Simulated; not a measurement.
# How long does RPA@PBE take for Bi3?

Bi3 has 3 atoms, and is taken here with a charge of +1 and with spin multiplicity 5, which need not be its ground state. A run at the RPA@PBE/def2-TZVP level (150 basis functions) needed 6.0 s, on 2 threads of an Intel Xeon 6975P-C (Granite Rapids), building on an earlier run. Every run below took under ten seconds.

Neighbour distances: Bi–Bi 3.07 to 3.42 Å. Single points, run with an electronic-structure code. Settings: def2-TZVP (150 functions); unrestricted; no search from other starts; core potential; started from an earlier run. Each run used 2 threads of an Intel Xeon 6975P-C (Granite Rapids).

| Method | Energy (hartree) | Correlation energy (hartree) | Wall time | Notes |
| --- | --- | --- | --- | --- |
| PBE-D4 | −643.78078 | – | 2.1 s |  |
| revPBE-D4 | −643.93524 | – | 2.1 s |  |
| B97M-V | −643.65687 | – | 7.5 s |  |
| r²SCAN-D4 | −643.99228 | – | 5.5 s |  |
| HF | −640.52642 | – | 3.4 s |  |
| B3LYP-D4 | −643.91251 | – | 3.4 s |  |
| HSE06-D4 | −643.69852 | – | 3.9 s |  |
| PBE0-D4 | −643.69964 | – | 3.6 s |  |
| B2PLYP | −643.00328 | – | 6.0 s | 12 frozen orbitals |
| MP2 | −641.70617 | −1.17975 | 4.0 s | 12 frozen orbitals |
| RPA@PBE | −641.94812 | −1.47361 | 6.0 s | 12 frozen orbitals |

No ratio to PBE-D4 is drawn for the higher levels, because of a start from an earlier run. ⟨S²⟩ of the unrestricted determinant reaches 6.23, against 6.00 for a pure spin state.

The RPA@PBE run was launched with `dft run in.yaml --threads 2 --pin off --events-out ev --progress --plain --max-ram 4352MiB`.

Times are wall-clock times, each measured once on a shared host, where other jobs can slow it. The times of the program are those of a development build of December 2026. Results belong to these settings; their convergence is not shown here.
